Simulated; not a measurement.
# How long does r²SCAN take for TiCl2?

The system is a crystal of composition TiCl2. A run at the r²SCAN level (3 atoms, 9×9×6 k mesh) took 29 s, on 1 thread of an Arm Neoverse V1.

Cell: 3 atoms, space group P-3m1, edges of 3.561, 3.561 and 5.875 Å, angles of 90°, 90° and 120°, 21.51 Å³ per atom. Single points with forces and stress, computed with an electronic-structure code. Settings: no spin polarisation.
- PBE-D3(BJ) (plane waves to 420 eV with PAW; 15×15×8 mesh; also populations): 6.1 s on 1 thread of an Intel Xeon 6975P-C (Granite Rapids); no gap, pressure −5.7 GPa, largest force 0.263 eV/Å
- r²SCAN (plane waves to 500 eV with PAW; 9×9×6 mesh; also Bader charges and fields on a grid): 29 s on 1 thread of an Arm Neoverse V1; no gap, pressure −4.5 GPa, largest force 0.360 eV/Å

No ratio is drawn from the two times, since the runs differ in hardware and settings.

Starting cell: 3 atoms, space group P-3m1, edges of 3.427, 3.427 and 6.130 Å, angles of 90°, 90° and 120°, 20.78 Å³ per atom. Relaxation of cell and atoms, run with an electronic-structure code. Further output: DOS, Bader charges, populations and fields on a grid. Settings: plane waves to 500 eV with PAW; a 9×9×4 k mesh; no spin polarisation; started from an earlier run. r²SCAN took 36 s on 2 threads of an Arm Neoverse V1. Result: relaxed volume 20.39 Å³/atom, no gap.

The r²SCAN (single point) run was launched with `dft run input.yaml --threads 1 --pin off --max-ram 2560MiB --backend cpu --events-out ev --progress --plain --runs-dir out`.

Each time is the wall time of a single run on a host shared with other jobs, which makes it rough. The times of the program are those of a development build of December 2026. Results belong to these settings; their convergence is not shown here.
